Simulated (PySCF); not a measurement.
# The cost of calculations on C5H12FOPSi

C5H12FOPSi (SMILES CP1(=O)CC[SiH](F)CC1) has 21 atoms, and is taken here as neutral and with spin multiplicity 1. An NMR calculation at the PBE0/pcSseg-1 level (227 basis functions) finished in 49 s in PySCF, on 1 thread of an Arm Neoverse V2.

Neighbour distances include: P–O 1.50 Å, Si–F 1.63 Å, C–P 1.81 to 1.83 Å, Si–C 1.87 Å. NMR calculations, run with PySCF 2.14.0 (with in-house routines). Settings: pcSseg-1 (227 functions); density fitting. Each one ran with 1 thread of an Arm Neoverse V2.
- PBE: 60 s; mean C shielding 161.2 ppm, mean H shielding 29.50 ppm, HOMO–LUMO gap 5.53 eV
- PBE0 (continuum solvent, dichloromethane): 49 s; mean C shielding 167.8 ppm, mean H shielding 29.52 ppm, HOMO–LUMO gap 8.18 eV

No ratio is drawn from the two times, since the runs differ in settings.

Each time is the wall time of a single run on a shared host, where other jobs can slow it. The results hold for the settings shown, and need not be converged.
